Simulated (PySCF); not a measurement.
# C4HFO3 at 3 levels of theory: results, times and hardware

C4HFO3 (SMILES O=C1C=C(F)C(=O)O1) has 9 atoms, and is taken here as neutral and with spin multiplicity 1. An NMR calculation at the PBE0/pcSseg-1 level (141 basis functions) finished in 12 s in PySCF, on 1 thread of an Arm Neoverse V1. Every run below took under a minute.

Neighbour distances: C–F 1.31 Å, C–O 1.19 to 1.39 Å, C–C 1.33 to 1.51 Å, C–H 1.07 Å. NMR calculations, computed with PySCF 2.14.0 (with in-house routines). Settings: density fitting. Each one ran with 1 thread of an Arm Neoverse V1.

| Method | Basis | Mean C shielding (ppm) | Mean H shielding (ppm) | HOMO–LUMO gap (eV) | Wall time | Notes |
| --- | --- | --- | --- | --- | --- | --- |
| PW91 | pcSseg-1 (141 functions) | 28.0 | 25.72 | 3.21 | 21 s | also field gradients and a triplet excitation |
| PBE0 | pcSseg-1 (141 functions) | 32.2 | 25.52 | 5.80 | 12 s | also field gradients |
| mPW1PW91 | aug-cc-pVDZ (193 functions) | 48.5 | 25.64 | 5.81 | 41 s |  |

No ratio to PW91/pcSseg-1 is drawn for PBE0/pcSseg-1 or mPW1PW91/aug-cc-pVDZ, since the runs differ in settings.

Times are wall-clock times, each measured once on a host shared with other jobs, which makes it rough. The results hold for the settings shown, and need not be converged.
